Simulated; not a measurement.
# ZnBSi2H7 at 2 levels of theory: results, times and hardware

ZnBSi2H7 has 11 atoms, and is taken here as neutral and with spin multiplicity 1. A run at the r²SCAN-D4/def2-SVP level (116 basis functions) finished in 3.3 s, on 2 threads of an Arm Neoverse V1.

Neighbour distances include: Zn–Si 2.53 Å, B–Si 1.94 to 2.02 Å, Zn–H 1.51 to 1.52 Å, Si–H 1.47 to 1.51 Å. Single points, run with an electronic-structure code. Each run used 2 threads of an Arm Neoverse V1.

| Method | Basis | Energy (hartree) | Wall time | Notes |
| --- | --- | --- | --- | --- |
| r²SCAN-D4 | def2-SVP (116 functions) | −2386.74624 | 3.3 s | no search from other starts |
| HF | STO-3G (48 functions) | −2356.79418 | 2.2 s |  |

No cost ratio is given, since the runs differ in settings.

The r²SCAN-D4/def2-SVP run was launched with `dft run input.yaml --threads 2 --pin off --max-ram 4350MiB --events-out events.jsonl --progress --plain --runs-dir runs`.

Each time is the wall time of a single run on a host shared with other jobs, which makes it rough. The program was a development build of December 2026, and later builds may differ in speed. Unless noted, its times include a search for a lower state from other starts. Results belong to these settings; their convergence is not shown here.
